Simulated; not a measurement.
# C5H5BF3N: results and run times by method

C5H5BF3N (SMILES Bn1cccc1C(F)(F)F) has 15 atoms, and is taken here as neutral and with spin multiplicity 1. A run at the CCSD(T)/def2-SVP level (165 basis functions) took 4.2 min, on 2 threads of an Intel Xeon at 2.5 GHz (Skylake/Cascade Lake).

Neighbour distances include: C–F 1.34 to 1.35 Å, C–N 1.40 Å, C–C 1.37 to 1.49 Å, B–N 1.43 Å. Single points, run with an electronic-structure code. Hardware for each run: 2 threads of an Intel Xeon at 2.5 GHz (Skylake/Cascade Lake).

| Method | Basis | Energy (hartree) | Correlation energy (hartree) | Wall time | Notes |
| --- | --- | --- | --- | --- | --- |
| MP2 | def2-TZVPP (380 functions) | −571.77796 | −1.82606 | 67 s | 10 frozen orbitals |
| CCSD(T) | def2-SVP (165 functions) | −570.81601 | −1.53548 | 4.2 min | 10 frozen orbitals |

No ratio is drawn from the two times, since the runs differ in settings.

Another geometry was used too. Neighbour distances include: C–F 1.34 to 1.35 Å, C–N 1.38 to 1.39 Å, C–C 1.36 to 1.49 Å, B–N 1.42 Å. Single point, run with an electronic-structure code. Settings: def2-SVP (165 functions); no search from other starts. r²SCAN-D4 took 7.8 s on 2 threads of an Intel Xeon at 2.5 GHz (Skylake/Cascade Lake). Result: energy −571.97889 hartree, HOMO–LUMO gap 3.88 eV.

The CCSD(T)/def2-SVP run was launched with `dft run input.yaml --threads 2 --pin off --max-ram 5220MiB --events-out events.jsonl --progress --plain --runs-dir runs`.

Times are wall-clock times, each measured once on a host shared with other jobs, which makes it rough. The times of the program are those of a development build of December 2026. Unless noted, its times include a search for a lower state from other starts. Results belong to these settings; their convergence is not shown here.
